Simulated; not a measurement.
What HF and r²SCAN cost for CH4BeSi

CH4BeSi (SMILES [BeH][Si]C) has 7 atoms, and is taken here as neutral and with spin multiplicity 3, which need not be its ground state. A run at the r²SCAN-D4/def2-SVP level (61 basis functions) finished in 3.6 s, on 1 thread of an Intel Xeon at 2.5 GHz (Skylake/Cascade Lake). Every run below took under ten seconds.

Neighbour distances: Si–C 1.92 Å, Be–Si 2.06 Å, C–H 1.09 Å, Be–H 1.29 Å. Single points, computed with an electronic-structure code. Settings: unrestricted. Hardware for each run: 1 thread of an Intel Xeon at 2.5 GHz (Skylake/Cascade Lake).

Method     Basis                    Energy (hartree)  Wall time  Notes
r²SCAN-D4  def2-SVP (61 functions)  −344.45538        3.6 s      no search from other starts
HF         STO-3G (23 functions)    −339.68910        0.38 s

No cost ratio is given, since the runs differ in settings.

The r²SCAN-D4/def2-SVP run was launched with:
    dft run input.yaml --threads 1 --pin off --max-ram 2610MiB --events-out events.jsonl --progress --plain --runs-dir runs

Times are wall-clock times, each measured once on a shared host, where other jobs can slow it. The program was a development build of December 2026, and later builds may differ in speed. Unless noted, its times include a search for a lower state from other starts. Results belong to these settings; their convergence is not shown here.
